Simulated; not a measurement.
How long does HSE06 take for Zn32Se31?

The system is a supercell of composition Zn32Se31 with a charge of +1 per cell. A run at the HSE06 level (63 atoms, 1×1×1 shifted k mesh) took 78 s, on one NVIDIA GB200 GPU and 8 threads of an Arm Neoverse V2. Every run below took under five minutes.

Cell: 63 atoms, edges of 11.267 Å, angles of 90°, 22.70 Å³ per atom. Single point with forces, populations and analysis of states, run with an electronic-structure code. Settings: plane waves to 420 eV with PAW; a 1×1×1 shifted k mesh; spin-polarised; symmetry off. HSE06 took 78 s on one NVIDIA GB200 GPU and 8 threads of an Arm Neoverse V2. Result: largest force 0.130 eV/Å.

At one k point in this cell, the results of HSE06 may be off.

Starting cell: 63 atoms, edges of 11.267 Å, angles of 90°, 22.70 Å³ per atom. Its atoms' positions may differ from those above. Relaxation of the atoms, run with an electronic-structure code. Further output: populations. Settings: plane waves to 420 eV with PAW; a 1×1×1 shifted k mesh; spin-polarised; symmetry off. PBEsol took 7.3 s on one NVIDIA GB200 GPU and 8 threads of an Arm Neoverse V2. Result: gap 0.48 eV, net moment 1.00 μB.

The HSE06 run was launched with:
    dft run in.yaml --threads 8 --pin off --max-ram 118750MiB --runs-dir r --events-out ev --progress --plain --backend cuda --devices 0, --max-vram 170GiB

Times are wall-clock times, each measured once on a host shared with other jobs, which makes it rough. Other jobs may have used the GPU too. The program was a development build of December 2026, and later builds may differ in speed. With spin, its times can include a search for a lower state. Gaps lie between the cell's highest filled and lowest empty level on the k mesh. Results belong to these settings; their convergence is not shown here.
